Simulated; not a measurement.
SiOCl2: results and run times by method

SiOCl2 has 4 atoms, and is taken here as neutral and with spin multiplicity 1. A run at the CCSD(T)/def2-TZVPP level (157 basis functions) needed 28 s, on 2 threads of an Arm Neoverse V2. Every run below took under a minute.

Neighbour distances: Si–Cl 2.07 to 2.15 Å, O–Cl 1.55 Å. Single points, computed with an electronic-structure code. Settings: def2-TZVPP (157 functions). Each run used 2 threads of an Arm Neoverse V2.

Method     Energy (hartree)  Correlation energy (hartree)  HOMO–LUMO gap (eV)  Wall time  Notes
PBE-D4     −1284.52847       –                             –                   1.4 s
r²SCAN-D4  −1284.98489       –                             –                   3.4 s
B3LYP-D4   −1285.15940       –                             –                   2.4 s
PBE0-D4    −1284.60650       –                             3.78                2.2 s
ωB97M-V    −1285.02728       –                             –                   7.5 s
CCSD(T)    −1283.54509       −0.78686                      –                   28 s       16 frozen orbitals

At the same numerical settings on the same kind of machine, r²SCAN-D4 took about 2.3 times as long as PBE-D4, ωB97M-V about 5.2 times and CCSD(T) about 19 times.

The CCSD(T) run was launched with:
    dft run in.yaml --threads 2 --pin off --events-out ev --progress --plain --max-ram 4352MiB

Each time is the wall time of a single run on a host shared with other jobs, which makes it rough. The program was a development build of December 2026, and later builds may differ in speed. Unless noted, its times include a search for a lower state from other starts. Results belong to these settings; their convergence is not shown here.
